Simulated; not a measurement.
# What PBE and PBE0 cost for C11H8O

C11H8O (SMILES O=Cc1cccc2ccccc12) has 20 atoms, and is taken here as neutral and with spin multiplicity 1. A geometry optimisation at the PBE0-D4/def2-TZVP level (420 basis functions) finished in 71 s, on 8 threads of an Arm Neoverse V1. Every run below took under five minutes.

Neighbour distances at the start: C–O 1.22 Å, C–C 1.39 to 1.49 Å, C–H 1.10 to 1.13 Å. Geometry optimisation, run with an electronic-structure code. Settings: def2-TZVP (420 functions). PBE0-D4 took 71 s on 8 threads of an Arm Neoverse V1. Result: energy −498.82577 hartree, dipole 3.62 D.

Neighbour distances at the start: C–O 1.21 Å, C–C 1.37 to 1.47 Å, C–H 1.08 to 1.10 Å. Geometry optimisation, run with an electronic-structure code. Settings: def2-SVP (208 functions). PBE-D4 took 18 s on 8 threads of an Arm Neoverse V1. Result: energy −498.26506 hartree, dipole 3.35 D.

The PBE0-D4/def2-TZVP run was launched with `dft run input.yaml --threads 8 --pin off --max-ram 22528MiB --backend cpu --events-out ev --progress --plain --runs-dir out`.

Times are wall-clock times, each measured once on a host shared with other jobs, which makes it rough. The times of the program are those of a development build of December 2026. Unless noted, its times include a search for a lower state from other starts. Results belong to these settings; their convergence is not shown here.
